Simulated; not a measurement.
# Timings for C2H3BrCuF: HF and r²SCAN

C2H3BrCuF (SMILES F[CH]([Cu])CBr) has 8 atoms, and is taken here as neutral and with spin multiplicity 1. A run at the r²SCAN-D4/def2-SVP level (120 basis functions) took 3.3 s, on 2 threads of an Arm Neoverse V1. Every run below took under ten seconds.

Neighbour distances include: C–Br 1.94 Å, Cu–C 1.99 Å, C–F 1.43 Å, C–C 1.54 Å. Single points, computed with an electronic-structure code. Each run used 2 threads of an Arm Neoverse V1.
- r²SCAN-D4 (def2-SVP, 120 functions; no search from other starts): 3.3 s; energy −4391.69870 hartree
- HF (STO-3G, 54 functions): 6.3 s; energy −4339.54457 hartree

No cost ratio is given, since the runs differ in settings.

The r²SCAN-D4/def2-SVP run was launched with `dft run input.yaml --threads 2 --pin off --max-ram 4350MiB --events-out events.jsonl --progress --plain --runs-dir runs`.

Times are wall-clock times, each measured once on a host shared with other jobs, which makes it rough. The program was a development build of December 2026, and later builds may differ in speed. Unless noted, its times include a search for a lower state from other starts. Results belong to these settings; their convergence is not shown here.
